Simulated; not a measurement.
# The cost of calculations on Al2H6O2

Al2H6O2 has 10 atoms, and is taken here as neutral and with spin multiplicity 1. A run at the CCSD(T)/def2-SVP level (94 basis functions) took 3.6 s, on 2 threads of an Arm Neoverse V1. Every run below took under ten seconds.

Neighbour distances: Al–Al 2.73 Å, Al–O 1.71 to 1.87 Å, Al–H 1.58 to 1.76 Å, O–H 0.96 Å. Single points, computed with an electronic-structure code. Hardware for each run: 2 threads of an Arm Neoverse V1.

| Method | Basis | Energy (hartree) | Correlation energy (hartree) | Wall time | Notes |
| --- | --- | --- | --- | --- | --- |
| MP2 | def2-TZVPP (230 functions) | −637.95750 | −0.66975 | 3.9 s | 12 frozen orbitals |
| CCSD(T) | def2-SVP (94 functions) | −637.50030 | −0.57701 | 3.6 s | 12 frozen orbitals |

No ratio is drawn from the two times, since the runs differ in settings.

Another geometry was used too. Neighbour distances: Al–Al 2.65 Å, Al–O 1.64 to 1.85 Å, Al–H 1.52 to 1.87 Å, O–H 0.95 to 0.96 Å. Single point, run with an electronic-structure code. Settings: def2-SVP (94 functions); no search from other starts. r²SCAN-D4 took 1.8 s on 2 threads of an Arm Neoverse V1. Result: energy −638.62856 hartree, HOMO–LUMO gap 6.23 eV.

The CCSD(T)/def2-SVP run was launched with `dft run input.yaml --threads 2 --pin off --max-ram 5220MiB --events-out events.jsonl --progress --plain --runs-dir runs`.

Times are wall-clock times, each measured once on a host shared with other jobs, which makes it rough. The times of the program are those of a development build of December 2026. Unless noted, its times include a search for a lower state from other starts. Results belong to these settings; their convergence is not shown here.
